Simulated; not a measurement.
# Zr4IrGe3 at 2 levels of theory: results, times and hardware

The system is a crystal of composition Zr4IrGe3. A run at the r²SCAN level (8 atoms, 6×8×4 k mesh) took 39 s, on 1 thread of an AMD EPYC 9R45 (Zen 5). Every run below took under five minutes.

Cell: 8 atoms, space group Pm, edges of 5.438, 3.946 and 7.174 Å, angles of 90°, 90.3° and 90°, 19.24 Å³ per atom. Single points with forces and stress, computed with an electronic-structure code. Settings: a 6×8×4 k mesh; no spin polarisation. Each one ran with 1 thread of an AMD EPYC 9R45 (Zen 5).
- PBE (plane waves to 420 eV with PAW; also bands on a path, DOS, Bader charges, populations and fields on a grid): 2.2 min; no gap, pressure 0.0 GPa, largest force 0.004 eV/Å
- r²SCAN (plane waves to 500 eV with PAW): 39 s; no gap, pressure −1.4 GPa, largest force 0.086 eV/Å

No ratio is drawn from the two times, since the runs differ in settings.

The r²SCAN run was launched with `dft run input.yaml --threads 1 --pin off --max-ram 2560MiB --backend cpu --events-out ev --progress --plain --runs-dir out`.

Each time is the wall time of a single run on a shared host, where other jobs can slow it. The times of the program are those of a development build of December 2026. The results hold for the settings shown, and need not be converged.
